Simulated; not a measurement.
# How long does r²SCAN take for C3H8FSi?

C3H8FSi (SMILES FCCC[SiH2+]) has 13 atoms, and is taken here with a charge of +1 and with spin multiplicity 1. A run at the r²SCAN-D4/def2-SVP level (114 basis functions) took 2.2 s, on 2 threads of an Arm Neoverse V1. Every run below took under ten seconds.

Neighbour distances include: Si–C 1.90 Å, C–F 1.41 Å, C–C 1.52 to 1.54 Å, Si–H 1.45 Å. Single points, run with an electronic-structure code. Each one ran with 2 threads of an Arm Neoverse V1.
- r²SCAN-D4 (def2-SVP, 114 functions; no search from other starts): 2.2 s; energy −507.77881 hartree
- HF (STO-3G, 37 functions): 0.18 s; energy −500.36085 hartree

No cost ratio is given, since the runs differ in settings.

The r²SCAN-D4/def2-SVP run was launched with `dft run input.yaml --threads 2 --pin off --max-ram 4350MiB --events-out events.jsonl --progress --plain --runs-dir runs`.

Times are wall-clock times, each measured once on a host shared with other jobs, which makes it rough. The program was a development build of December 2026, and later builds may differ in speed. Unless noted, its times include a search for a lower state from other starts. Results belong to these settings; their convergence is not shown here.
